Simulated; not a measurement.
Timings for BeHSe: PBE, CCSD(T) and more

BeHSe has 3 atoms, and is taken here with a charge of +1 and with spin multiplicity 3, which need not be its ground state. A run at the CCSD(T)/def2-QZVPP level (155 basis functions) needed 42 s, on 1 thread of an Arm Neoverse V2. Every run below took under a minute.

Neighbour distances: Be–Se 2.22 Å, Be–H 1.46 Å. Single points, run with an electronic-structure code. Settings: def2-QZVPP (155 functions). Each run used 1 thread of an Arm Neoverse V2.

Method   Energy (hartree)  Correlation energy (hartree)  Wall time  Notes
BLYP     −2416.59634       –                             8.5 s      unrestricted
PBE      −2416.16401       –                             7.5 s      unrestricted
B97M-V   −2416.13785       –                             27 s       unrestricted
r²SCAN   −2416.53247       –                             17 s       unrestricted
HF       −2414.76435       –                             12 s       unrestricted
B3LYP    −2416.59832       –                             6.0 s      unrestricted
PBE0     −2416.24115       –                             5.5 s      unrestricted
ωB97M-V  −2416.40403       –                             33 s       unrestricted
B2PLYP   −2416.12018       –                             9.0 s      15 frozen orbitals; unrestricted
CCSD(T)  −2414.95530       −0.19894                      42 s       15 frozen orbitals; restricted open-shell

No ratio to PBE is drawn for the higher levels, because of different settings or searches for a lower state.

The CCSD(T) run was launched with:
    dft run in.yaml --threads 1 --pin off --events-out ev --progress --plain --max-ram 2393MiB

Each time is the wall time of a single run on a shared host, where other jobs can slow it. The times of the program are those of a development build of December 2026. Unless noted, its times include a search for a lower state from other starts. Results belong to these settings; their convergence is not shown here.
